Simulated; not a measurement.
# The cost of calculations on CH8NSi

CH8NSi has 11 atoms, and is taken here with a charge of +1 and with spin multiplicity 1. A run at the CCSD(T)/def2-TZVPP level (216 basis functions) took 55 s, on 2 threads of an Arm Neoverse V2. Every run below took under a minute.

Neighbour distances include: Si–N 1.87 Å, Si–C 1.68 Å, Si–H 1.47 Å, N–H 1.02 to 1.03 Å. No bond of normal length joins CH6NSi and H2, which come within 2.00 Å. Single points, computed with an electronic-structure code. Settings: def2-TZVPP (216 functions). Each run used 2 threads of an Arm Neoverse V2.
- PBE-D4: 1.8 s; energy −386.61429 hartree
- r²SCAN-D4: 3.6 s; energy −386.80572 hartree
- B3LYP-D4: 2.3 s; energy −386.93305 hartree
- PBE0-D4: 2.4 s; energy −386.65201 hartree, HOMO–LUMO gap 5.57 eV
- ωB97M-V: 7.5 s; energy −386.80506 hartree
- CCSD(T) (7 frozen orbitals): 55 s; energy −386.24864 hartree, correlation energy −0.59900 hartree

With matching settings and hardware, r²SCAN-D4 took about 2.0 times as long as PBE-D4, ωB97M-V about 4.2 times and CCSD(T) about 30 times.

The CCSD(T) run was launched with `dft run in.yaml --threads 2 --pin off --events-out ev --progress --plain --max-ram 4352MiB`.

Each time is the wall time of a single run on a host shared with other jobs, which makes it rough. The times of the program are those of a development build of December 2026. Unless noted, its times include a search for a lower state from other starts. The results hold for the settings shown, and need not be converged.
